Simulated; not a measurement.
# Timings for Si2NH7: PBE, PBE0 and more

Si2NH7 has 10 atoms, and is taken here as neutral and with spin multiplicity 3, which need not be its ground state. A run at the PBE0-D4/def2-TZVP level (147 basis functions) needed 0.90 s, on 4 threads of an AMD EPYC 9R45 (Zen 5).

Neighbour distances: Si–N 1.73 Å, Si–H 1.48 to 1.49 Å, N–H 1.01 Å. Single points, run with an electronic-structure code. Settings: def2-TZVP (147 functions); unrestricted; no search from other starts. Hardware for each run: 4 threads of an AMD EPYC 9R45 (Zen 5).
- PBE-D4 (started from an earlier run): 0.85 s; energy −637.44862 hartree
- r²SCAN-D4 (started from an earlier run): 1.3 s; energy −637.73385 hartree
- PBE0-D4: 0.90 s; energy −637.50387 hartree

No ratio to PBE-D4 is drawn for r²SCAN-D4 or PBE0-D4, because of different settings or a start from an earlier run.

The PBE0-D4 run was launched with `dft run in.yaml --threads 4 --pin off --events-out ev --progress --plain --max-ram 3916MiB`.

Times are wall-clock times, each measured once on a shared host, where other jobs can slow it. The times of the program are those of a development build of December 2026. Results belong to these settings; their convergence is not shown here.
